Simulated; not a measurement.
# Timings for C2H7ClSn: PBE, CCSD(T) and more

C2H7ClSn (SMILES [CH3][SnH2][CH2]Cl) has 11 atoms, and is taken here as neutral and with spin multiplicity 1. A run at the CCSD(T)/def2-TZVPP level (252 basis functions) finished in 3.4 min, on 4 threads of an Arm Neoverse V1.

Neighbour distances: Sn–C 2.13 to 2.16 Å, C–Cl 1.78 Å, Sn–H 1.71 Å, C–H 1.09 Å. Single points, computed with an electronic-structure code. Settings: core potential. Each one ran with 4 threads of an Arm Neoverse V1.

| Method | Basis | Energy (hartree) | Correlation energy (hartree) | HOMO–LUMO gap (eV) | Dipole (D) | Wall time | Notes |
| --- | --- | --- | --- | --- | --- | --- | --- |
| PBE-D4 | def2-TZVPP (252 functions) | −754.64369 | – | 5.46 | 1.43 | 2.6 s | also forces |
| r²SCAN-D4 | def2-TZVPP (252 functions) | −754.94727 | – | 6.05 | 1.55 | 5.0 s | also forces |
| B3LYP-D4 | def2-TZVPP (252 functions) | −755.05763 | – | 7.05 | 1.53 | 5.5 s | also forces |
| PBE0-D4 | def2-TZVPP (252 functions) | −754.70784 | – | 7.53 | – | 3.2 s |  |
| ωB97X-V | def2-TZVPP (252 functions) | −754.84150 | – | 11.63 | – | 8.5 s |  |
| B2PLYP | def2-TZVPP (252 functions) | −754.52633 | – | – | – | 5.5 s | 11 frozen orbitals |
| MP2 | def2-QZVPP (476 functions) | −753.83842 | −1.13990 | – | – | 21 s | 11 frozen orbitals |
| CCSD(T) | def2-TZVPP (252 functions) | −753.64265 | −0.96261 | – | – | 3.4 min | 11 frozen orbitals |

At the same numerical settings on the same kind of machine, r²SCAN-D4/def2-TZVPP took about 1.9 times as long as PBE-D4/def2-TZVPP, and B3LYP-D4/def2-TZVPP about 2.1 times. No ratio to PBE-D4/def2-TZVPP is drawn for the other higher levels, since the runs differ in settings.

The CCSD(T)/def2-TZVPP run was launched with `dft run in.yaml --threads 4 --pin off --events-out ev --progress --plain --max-ram 10444MiB`.

Each time is the wall time of a single run on a shared host, where other jobs can slow it. The times of the program are those of a development build of December 2026. Unless noted, its times include a search for a lower state from other starts. Results belong to these settings; their convergence is not shown here.
